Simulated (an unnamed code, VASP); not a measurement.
# The cost of calculations on La7Al8GeO24

The system is a supercell of composition La7Al8GeO24. A run at the PBE0 level (40 atoms, 1×1×1 shifted k mesh) finished in 3.0 min in the unnamed code, on 8 threads of an Arm Neoverse V2, building on an earlier run.

Cell: 40 atoms, edges of 5.395, 10.789 and 10.789 Å, angles of 60.2°, 11.16 Å³ per atom. Single points with forces, computed with the unnamed code. Settings: plane waves to 420 eV with PAW (an earlier set); a 1×1×1 shifted k mesh; spin-polarised; total moment held. Each run used 8 threads of an Arm Neoverse V2.
- PBE: 9.6 s; gap 0.13 eV, largest force 0.745 eV/Å, net moment 1.00 μB
- PBE0 (started from an earlier run): 3.0 min; gap 1.58 eV, largest force 0.812 eV/Å, net moment 1.00 μB

No cost ratio is given, since the runs differ in settings. The gap is 1.45 eV wider with PBE0 than with PBE. At one k point in this cell, the results of PBE0 may be off. The forces show that the atoms are well away from equilibrium.

The cell is the same as above. Single point with forces, stress and populations, run with VASP 6.6.1. Settings: plane waves to 520 eV with PAW (Al, Ge_d, La, O); a 1×1×1 shifted k mesh; spin-polarised; symmetry off; total moment held. PBE0 (PRECFOCK = Fast) result: pressure −8.0 GPa, largest force 0.789 eV/Å, net moment 1.00 μB.

The forces show that the atoms are well away from equilibrium.

The PBE0 (unnamed code) run was launched with `dft run input.yaml --threads 8 --pin off --max-ram 18841MiB --backend cpu --events-out ev --progress --plain --runs-dir out`.

Times are wall-clock times, each measured once on a shared host, where other jobs can slow it. The unnamed code was a development build of December 2026, and later builds may differ in speed. With spin, its times can include a search for a lower state. Gaps lie between the cell's highest filled and lowest empty level on the k mesh. The 1×1×1 mesh is coarse, and a denser one would cost more. Results belong to these settings; their convergence is not shown here.
